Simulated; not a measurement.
Timings for C2HSi2: HF and r²SCAN

C2HSi2 (SMILES [C]=C1[Si]=[SiH]1) has 5 atoms, and is taken here as neutral and with spin multiplicity 2. A run at the r²SCAN-D4/def2-SVP level (69 basis functions) needed 2.8 s, on 1 thread of an Intel Xeon 6975P-C (Granite Rapids). Every run below took under ten seconds.

Neighbour distances: Si–Si 2.19 Å, Si–C 1.91 to 2.07 Å, C–C 1.26 Å, Si–H 1.48 Å. Single points, run with an electronic-structure code. Settings: unrestricted. Each one ran with 1 thread of an Intel Xeon 6975P-C (Granite Rapids).

Method     Basis                    Energy (hartree)  Wall time  Notes
r²SCAN-D4  def2-SVP (69 functions)  −655.23868        2.8 s      no search from other starts
HF         STO-3G (29 functions)    −646.30666        0.62 s

No cost ratio is given, since the runs differ in settings.

The r²SCAN-D4/def2-SVP run was launched with:
    dft run input.yaml --threads 1 --pin off --max-ram 2610MiB --events-out events.jsonl --progress --plain --runs-dir runs

Each time is the wall time of a single run on a shared host, where other jobs can slow it. The program was a development build of December 2026, and later builds may differ in speed. Unless noted, its times include a search for a lower state from other starts. Results belong to these settings; their convergence is not shown here.
